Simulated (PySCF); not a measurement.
# The cost of calculations on C3H5FO5S

C3H5FO5S (SMILES COC1(F)COS(=O)(=O)O1) has 15 atoms, and is taken here as neutral and with spin multiplicity 1. A run at the PBE0/def2-SVP level (169 basis functions) took 13 s in PySCF, on 1 thread of an Arm Neoverse V1.

Neighbour distances include: S–O 1.41 to 1.63 Å, C–F 1.39 Å, C–O 1.35 to 1.44 Å, C–C 1.55 Å. Single point, computed with PySCF 2.14.0 (with in-house routines). Settings: def2-SVP (169 functions); density fitting; continuum solvent, acetone. PBE0 took 13 s on 1 thread of an Arm Neoverse V1. Result: energy −990.06751 hartree, HOMO–LUMO gap 10.19 eV, dipole 4.81 D.

The geometry is the same as above. NMR calculation with field gradients and fields on a grid, run with PySCF 2.14.0 (with in-house routines). Settings: pcSseg-1 (202 functions); density fitting; continuum solvent, acetone. KT2 took 38 s on 1 thread of an Arm Neoverse V1. Result: mean C shielding 99.5 ppm, mean H shielding 27.21 ppm, HOMO–LUMO gap 6.93 eV.

Each time is the wall time of a single run on a shared host, where other jobs can slow it. The results hold for the settings shown, and need not be converged.
